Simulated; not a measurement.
# Timings for CH3NOSSi: PBE, CCSD(T) and more

CH3NOSSi (SMILES N=C1S[SiH]1O) has 8 atoms, and is taken here as neutral and with spin multiplicity 3, which need not be its ground state. A run at the CCSD(T)/def2-SVP level (93 basis functions) took 3.0 min, on 1 thread of an Arm Neoverse V2. Every run below took under five minutes.

Neighbour distances include: Si–S 2.10 Å, C–S 1.83 Å, Si–O 1.63 Å, Si–C 1.83 Å. Single points, run with an electronic-structure code. Settings: def2-SVP (93 functions); unrestricted. Hardware for each run: 1 thread of an Arm Neoverse V2.

| Method | Energy (hartree) | Correlation energy (hartree) | Wall time | Notes |
| --- | --- | --- | --- | --- |
| BLYP | −857.06581 | – | 17 s |  |
| PBE | −856.61184 | – | 17 s |  |
| r²SCAN | −856.97904 | – | 44 s |  |
| HF | −854.92431 | – | 17 s |  |
| B3LYP | −857.14210 | – | 29 s |  |
| BHLYP | −857.00529 | – | 30 s |  |
| PBE0 | −856.66666 | – | 32 s |  |
| MP2 | −855.58771 | −0.66340 | 34 s | 13 frozen orbitals |
| CCSD(T) | −855.65868 | −0.73437 | 3.0 min | 13 frozen orbitals |

No ratio to PBE is drawn for the higher levels, because of different settings or searches for a lower state. MP2 gives 90 % of the correlation energy of CCSD(T).

The CCSD(T) run was launched with `dft run job.yaml --threads 1 --pin off --max-ram 2610MiB --events-out events.jsonl --progress --plain --runs-dir runs`.

Times are wall-clock times, each measured once on a shared host, where other jobs can slow it. The program was a development build of December 2026, and later builds may differ in speed. Unless noted, its times include a search for a lower state from other starts. The results hold for the settings shown, and need not be converged.
